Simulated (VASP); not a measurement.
# AsS2: results and run times by method

The system is a periodic cell of composition AsS2. A run at the r²SCAN level (24 atoms, 5×4×5 k mesh) needed 88 min in VASP, with 1 MPI rank on an Intel Xeon.

Cell: 24 atoms, space group P2_1, edges of 7.338, 10.260 and 8.092 Å, angles of 90°, 106.5° and 90°, 24.34 Å³ per atom. Single points with forces, stress and field gradients, computed with VASP 6.6.1. Settings: a 5×4×5 k mesh; no spin polarisation. Each one ran with 1 MPI rank on an Intel Xeon.

| Method | Basis | Gap (eV) | Pressure (GPa) | Largest force (eV/Å) | Wall time |
| --- | --- | --- | --- | --- | --- |
| PBE | PAW (As, S), 400 eV | 1.32 | 1.8 | 0.381 | 26 min |
| r²SCAN | PAW (As, S), 440 eV | 1.56 | 0.0 | 0.021 | 88 min |

No ratio is drawn from the two times, since the runs differ in settings. The time of r²SCAN includes a first step with PBE, which took 25 min.

Each step of the r²SCAN run was launched with `mpirun -np 1 vasp_std > vasp.out`.

Times are wall-clock times, each measured once on a host shared with other jobs, which makes it rough. Gaps are read on the k mesh, which can miss the band edges. The results hold for the settings shown, and need not be converged.
